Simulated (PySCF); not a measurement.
# CH10Ge2OSi: results and run times by method

CH10Ge2OSi (SMILES [SiH3][O][GeH2][CH2][GeH3]) has 15 atoms, and is taken here as neutral and with spin multiplicity 1. An NMR calculation at the PBE0/pcSseg-1 level (190 basis functions) finished in 31 s in PySCF, on 1 thread of an Arm Neoverse V1. Every run below took under a minute.

Neighbour distances include: Ge–O 1.74 Å, Ge–C 1.96 to 1.97 Å, Si–O 1.62 Å, Ge–H 1.49 to 1.52 Å. NMR calculations, run with PySCF 2.14.0 (with in-house routines). Settings: density fitting.

| Method | Basis | Mean C shielding (ppm) | Mean H shielding (ppm) | HOMO–LUMO gap (eV) | Wall time | Hardware | Notes |
| --- | --- | --- | --- | --- | --- | --- | --- |
| KT2 | pcseg-1 (150 functions) | 197.8 | 27.77 | 5.91 | 28 s | 1 thread, AMD EPYC 7R13 (Zen 3) |  |
| PW91 | def2-TZVP (255 functions) | 188.2 | 27.71 | 5.96 | 38 s | 1 thread, AMD EPYC 7R13 (Zen 3) | continuum solvent, acetonitrile; also field gradients |
| PBE0 | pcSseg-1 (190 functions) | 194.1 | 27.92 | 8.36 | 31 s | 1 thread, Arm Neoverse V1 | also field gradients |

No ratio to KT2/pcseg-1 is drawn for PBE0/pcSseg-1, since the runs differ in hardware and settings.

Times are wall-clock times, each measured once on a host shared with other jobs, which makes it rough. The results hold for the settings shown, and need not be converged.
